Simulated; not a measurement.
# The cost of calculations on CH2MgP

CH2MgP has 5 atoms, and is taken here with a charge of −1 and with spin multiplicity 1. A run at the r²SCAN-D4/def2-SVPD level (81 basis functions) finished in 4.8 s, on 1 thread of an Intel Xeon at 2.5 GHz (Skylake/Cascade Lake). Every run below took under ten seconds.

Neighbour distances: C–P 1.64 Å, Mg–C 2.18 Å, C–H 1.08 Å. No bond of normal length joins CHMgP and H, which come within 2.20 Å. Single points, run with an electronic-structure code. Hardware for each run: 1 thread of an Intel Xeon at 2.5 GHz (Skylake/Cascade Lake).
- r²SCAN-D4 (def2-SVPD, 81 functions; no search from other starts): 4.8 s; energy −580.38616 hartree
- HF (STO-3G, 25 functions): 0.84 s; energy −572.12100 hartree

No cost ratio is given, since the runs differ in settings.

The r²SCAN-D4/def2-SVPD run was launched with `dft run input.yaml --threads 1 --pin off --max-ram 2610MiB --events-out events.jsonl --progress --plain --runs-dir runs`.

Times are wall-clock times, each measured once on a shared host, where other jobs can slow it. The program was a development build of December 2026, and later builds may differ in speed. Unless noted, its times include a search for a lower state from other starts. Results belong to these settings; their convergence is not shown here.
